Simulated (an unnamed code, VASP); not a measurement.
PBEsol and r²SCAN for Li2HgBr4

The system is a crystal of composition Li2HgBr4. A relaxation of cell and atoms at the r²SCAN+rVV10 level (7 atoms, 6×6×6 k mesh) took 90 s in the unnamed code, on 4 threads of an Arm Neoverse V1.

Starting cell: 7 atoms, space group I-42m, edges of 7.101 Å, angles of 131.1°, 131.1° and 71.6°, 28.39 Å³ per atom. Relaxation of cell and atoms, computed with the unnamed code. Further output: fields on a grid. Settings: plane waves to 500 eV with PAW; a 6×6×6 k mesh; no spin polarisation. r²SCAN+rVV10 took 90 s on 4 threads of an Arm Neoverse V1. Result: relaxed volume 27.91 Å³/atom, gap 2.78 eV.

The cell is the same as at the start above. Single point with forces and stress, run with VASP 6.6.1. Settings: plane waves to 750 eV with PAW (Br, Hg, Li_sv); a 6×6×6 k mesh; no spin polarisation; PBEsol. Result: gap 2.43 eV, pressure 0.1 GPa, largest force 0.038 eV/Å.

The r²SCAN+rVV10 run was launched with:
    dft run input.yaml --threads 4 --pin off --max-ram 4608MiB --backend cpu --events-out ev --progress --plain --runs-dir out

Each time is the wall time of a single run on a host shared with other jobs, which makes it rough. The times of the unnamed code are those of a development build of December 2026. Gaps are read on the k mesh, which can miss the band edges. The results hold for the settings shown, and need not be converged.
